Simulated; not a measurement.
# HgI2: results and run times by method

The system is a crystal of composition HgI2. A run at the r²SCAN level (3 atoms, 10×10×10 k mesh) needed 36 s, on 1 thread of an AMD EPYC 9R45 (Zen 5), building on an earlier run. Every run below took under a minute.

Cell: 3 atoms, space group I-4m2, edges of 8.208 Å, angles of 149.3°, 149.3° and 43.9°, 47.86 Å³ per atom. Single points, run with an electronic-structure code. Settings: no spin polarisation. Each run used 1 thread of an AMD EPYC 9R45 (Zen 5).

| Method | Basis | k mesh | Gap (eV) | Pressure (GPa) | Wall time | Notes |
| --- | --- | --- | --- | --- | --- | --- |
| PBE-D3(BJ) | PAW, 420 eV | 6×6×6 | 1.43 | 0.0 | 4.4 s | also forces and stress |
| r²SCAN | PAW, 500 eV | 10×10×10 | 1.79 | – | 36 s | started from an earlier run; also analysis of states |

No cost ratio is given, since the runs differ in settings.

The r²SCAN run was launched with `dft run input.yaml --threads 1 --pin off --max-ram 3072MiB --backend cpu --events-out ev --progress --plain --runs-dir out`.

Each time is the wall time of a single run on a host shared with other jobs, which makes it rough. The program was a development build of December 2026, and later builds may differ in speed. Gaps are read on the k mesh, which can miss the band edges. The results hold for the settings shown, and need not be converged.
